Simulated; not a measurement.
# The cost of calculations on C63H35F3O

C63H35F3O has 102 atoms, and is taken here with a charge of −1 and with spin multiplicity 2. A run at the PBE0-D4/def2-TZVP level (2287 basis functions) needed 60 s, on one NVIDIA H100 GPU and 11 threads of an AMD EPYC 7R13 (Zen 3). Every run below took under five minutes.

Neighbour distances: C–F 1.31 to 1.35 Å, C–O 1.35 to 1.41 Å, C–C 1.23 to 1.48 Å, C–H 1.09 to 1.11 Å. Single points, computed with an electronic-structure code. Settings: def2-TZVP (2287 functions); unrestricted; no search from other starts; density fitting. Each one ran with one NVIDIA H100 GPU and 11 threads of an AMD EPYC 7R13 (Zen 3).
- BLYP-D4 (started from an earlier run): 25 s; energy −2796.64102 hartree
- PBE-D4 (started from an earlier run): 30 s; energy −2794.01474 hartree
- PBE0-D4: 60 s; energy −2794.13636 hartree

No ratio to PBE-D4 is drawn for PBE0-D4, since the runs differ in settings.

The PBE0-D4 run was launched with `dft run in.yaml --threads 11 --pin off --events-out ev --progress --plain --max-ram 174080MiB --backend cuda --devices 0, --max-vram 75GiB`.

Each time is the wall time of a single run on a shared host, where other jobs can slow it. The times of the program are those of a development build of December 2026. The results hold for the settings shown, and need not be converged.
